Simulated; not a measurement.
# What LDA and CCSD(T) cost for C6H18FN3Ti

C6H18FN3Ti has 29 atoms, and is taken here as neutral and with spin multiplicity 1. A run at the CCSD(T)/def2-TZVPP level (626 basis functions) finished in 2.0 min, on one NVIDIA H100 GPU and 11 threads of an AMD EPYC 7R13 (Zen 3). Every run below took under five minutes.

Neighbour distances include: Ti–F 1.81 Å, Ti–N 1.88 Å, Ti–C 2.82 Å, C–N 1.44 Å. Single points, run with an electronic-structure code. Hardware for each run: one NVIDIA H100 GPU and 11 threads of an AMD EPYC 7R13 (Zen 3).

| Method | Basis | Energy (hartree) | Correlation energy (hartree) | HOMO–LUMO gap (eV) | Dipole (D) | Wall time | Notes |
| --- | --- | --- | --- | --- | --- | --- | --- |
| LDA | def2-TZVPP (626 functions) | −1347.14006 | – | 3.36 | – | 3.8 s |  |
| revPBE-D4 | def2-TZVPP (626 functions) | −1353.21912 | – | 3.43 | – | 3.3 s |  |
| B97M-V | def2-TZVPP (626 functions) | −1353.12506 | – | 3.80 | – | 4.5 s |  |
| r²SCAN-D4 | def2-TZVPP (626 functions) | −1353.09750 | – | 3.73 | 2.29 | 5.0 s | also forces |
| HSE06-D4 | def2-TZVPP (626 functions) | −1352.58514 | – | 4.82 | – | 4.7 s |  |
| PBE0-D4 | def2-TZVPP (626 functions) | −1352.62252 | – | 5.60 | – | 3.8 s |  |
| r²SCAN0-D4 | def2-TZVPP (626 functions) | −1352.99523 | – | 5.83 | – | 6.0 s |  |
| PBE-QIDH | def2-TZVPP (626 functions) | −1352.42028 | – | – | – | 5.5 s | 15 frozen orbitals |
| MP2 | def2-QZVPP (1203 functions) | −1351.79677 | −2.57496 | – | – | 10 s | 15 frozen orbitals |
| RPA@PBE | def2-TZVPP (626 functions) | −1352.87622 | −3.87223 | – | – | 7.5 s | 15 frozen orbitals |
| CCSD(T) | def2-TZVPP (626 functions) | −1351.77346 | −2.59024 | – | – | 2.0 min | 15 frozen orbitals |

No ratio to LDA/def2-TZVPP is drawn for the higher levels, because of different settings or a GPU on a shared host.

The CCSD(T)/def2-TZVPP run was launched with `dft run in.yaml --threads 11 --pin off --events-out ev --progress --plain --max-ram 174080MiB --backend cuda --devices 0, --max-vram 75GiB`.

Times are wall-clock times, each measured once on a shared host, where other jobs can slow it. The times of the program are those of a development build of December 2026. Unless noted, its times include a search for a lower state from other starts. The results hold for the settings shown, and need not be converged.
